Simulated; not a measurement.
# C6H8OS: results and run times by method

C6H8OS (SMILES C=C(S)CC(=C)C=O) has 16 atoms, and is taken here as neutral and with spin multiplicity 1. A run at the CCSD(T)/def2-SVP level (156 basis functions) finished in 72 s, on 2 threads of an Arm Neoverse V2. Every run below took under five minutes.

Neighbour distances include: C–S 1.77 Å, C–O 1.21 Å, C–C 1.34 to 1.51 Å, S–H 1.35 Å. Single points, run with an electronic-structure code. Each run used 2 threads of an Arm Neoverse V2.
- MP2 (def2-TZVPP, 371 functions; 12 frozen orbitals): 19 s; energy −705.71225 hartree, correlation energy −1.37732 hartree
- CCSD(T) (def2-SVP, 156 functions; 12 frozen orbitals): 72 s; energy −705.07835 hartree, correlation energy −1.22780 hartree

No cost ratio is given, since the runs differ in settings.

Another geometry was used too. Neighbour distances include: C–S 1.77 Å, C–O 1.20 Å, C–C 1.32 to 1.50 Å, S–H 1.33 Å. Single point, computed with an electronic-structure code. Settings: def2-SVP (156 functions); no search from other starts. r²SCAN-D4 took 3.6 s on 2 threads of an Arm Neoverse V2. Result: energy −706.25629 hartree, HOMO–LUMO gap 2.83 eV.

The CCSD(T)/def2-SVP run was launched with `dft run input.yaml --threads 2 --pin off --max-ram 5220MiB --events-out events.jsonl --progress --plain --runs-dir runs`.

Times are wall-clock times, each measured once on a shared host, where other jobs can slow it. The program was a development build of December 2026, and later builds may differ in speed. Unless noted, its times include a search for a lower state from other starts. The results hold for the settings shown, and need not be converged.
